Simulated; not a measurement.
# Timings for LaRuPO: PBE, r²SCAN and more

The system is a crystal of composition LaRuPO. A relaxation of cell and atoms at the r²SCAN level (8 atoms, 10×10×4 k mesh) took 5.3 min, on 2 threads of an Intel Xeon at 2.7 GHz. Every run below took under ten minutes.

Starting cell: 8 atoms, space group P4/nmm, edges of 4.067, 4.067 and 8.500 Å, angles of 90°, 17.57 Å³ per atom. Relaxations of cell and atoms, run with an electronic-structure code. Settings: a 10×10×4 k mesh; no spin polarisation. Each one ran with 2 threads of an Intel Xeon at 2.7 GHz.

| Method | Basis | Relaxed volume (Å³/atom) | Gap (eV) | Wall time | Notes |
| --- | --- | --- | --- | --- | --- |
| LDA | PAW, 420 eV | 16.52 | none | 3.3 min |  |
| PBE-D3(BJ) | PAW, 420 eV | 16.97 | none | 2.9 min |  |
| r²SCAN | PAW, 500 eV | 17.41 | none | 5.3 min | also fields on a grid |

No ratio to PBE-D3(BJ) is drawn for r²SCAN, since the runs differ in settings.

The r²SCAN run was launched with `dft run input.yaml --threads 2 --pin off --max-ram 5120MiB --backend cpu --events-out ev --progress --plain --runs-dir out`.

Each time is the wall time of a single run on a shared host, where other jobs can slow it. The times of the program are those of a development build of December 2026. The results hold for the settings shown, and need not be converged.
